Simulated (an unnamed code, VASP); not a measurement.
The cost of calculations on Zn4Al4P4Se4

The system is an interface cell of composition Zn4Al4P4Se4. A run at the HSE06 level (16 atoms, 6×4×2 k mesh) needed 4.0 min in the unnamed code, on 4 threads of an Intel Xeon 6975P-C (Granite Rapids).

Cell: 16 atoms, edges of 4.054, 5.733 and 15.731 Å, angles of 90°. Single points with fields on a grid, run with the unnamed code. Settings: no spin polarisation. Each one ran with 4 threads of an Intel Xeon 6975P-C (Granite Rapids).

Method  Basis                         k mesh  Gap (eV)  Largest force (eV/Å)  Wall time  Notes
r²SCAN  PAW (an earlier set), 500 eV  6×6×2   2.11      0.064                 38 s       also forces
HSE06   PAW (an earlier set), 420 eV  6×4×2   2.53      –                     4.0 min

No cost ratio is given, since the runs differ in settings.

The cell is the same as above. Single points with forces and stress, computed with VASP 6.6.1. Settings: a 6×6×2 k mesh; no spin polarisation. Each one ran with 1 MPI rank on an AMD EPYC (Zen 5).

Method  Basis                        Gap (eV)  Largest force (eV/Å)
PBE     PAW (Al, P, Se, Zn), 400 eV  1.61      0.010
r²SCAN  PAW (Al, P, Se, Zn), 440 eV  2.11      0.062

The HSE06 run was launched with:
    dft run input.yaml --threads 4 --pin off --max-ram 10240MiB --backend cpu --events-out ev --progress --plain --runs-dir out

Each time is the wall time of a single run on a host shared with other jobs, which makes it rough. The unnamed code was a development build of December 2026, and later builds may differ in speed. Gaps lie between the cell's highest filled and lowest empty level on the k mesh. The results hold for the settings shown, and need not be converged.
